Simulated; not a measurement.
# Timings for GaSiNHCl2: r²SCAN, CCSD(T) and more

GaSiNHCl2 (SMILES [Cl][Ga]1[NH][Si][Cl]->1) has 6 atoms, and is taken here as neutral and with spin multiplicity 2. A run at the CCSD(T)/def2-SVP level (105 basis functions) finished in 16 s, on 2 threads of an Intel Xeon 6975P-C (Granite Rapids). Every run below took under a minute.

Neighbour distances include: Ga–Cl 2.19 to 2.58 Å, Ga–N 1.94 Å, Si–Cl 2.24 Å, Si–N 1.69 Å. Single points, run with an electronic-structure code. Settings: unrestricted. Each run used 2 threads of an Intel Xeon 6975P-C (Granite Rapids).
- PBE0 (def2-TZVPD, 235 functions; also forces): 12 s; energy −3189.53126 hartree, dipole 3.33 D
- MP2 (def2-TZVPP, 219 functions; 25 frozen orbitals): 11 s; energy −3187.27383 hartree, correlation energy −0.88193 hartree
- CCSD(T) (def2-SVP, 105 functions; 25 frozen orbitals): 16 s; energy −3186.40892 hartree, correlation energy −0.75099 hartree

No ratio to PBE0/def2-TZVPD is drawn for MP2/def2-TZVPP or CCSD(T)/def2-SVP, since the runs differ in settings.

Another geometry was used too. Neighbour distances include: Ga–Cl 2.18 to 2.52 Å, Ga–N 2.08 Å, Si–Cl 2.20 Å, Si–N 1.67 Å. Single point, run with an electronic-structure code. Settings: def2-SVP (105 functions); unrestricted; no search from other starts. r²SCAN-D4 took 2.5 s on 2 threads of an Intel Xeon 6975P-C (Granite Rapids). Result: energy −3189.41795 hartree.

The CCSD(T)/def2-SVP run was launched with `dft run input.yaml --threads 2 --pin off --max-ram 4350MiB --events-out events.jsonl --progress --plain --runs-dir runs`.

Times are wall-clock times, each measured once on a shared host, where other jobs can slow it. The program was a development build of December 2026, and later builds may differ in speed. Unless noted, its times include a search for a lower state from other starts. The results hold for the settings shown, and need not be converged.
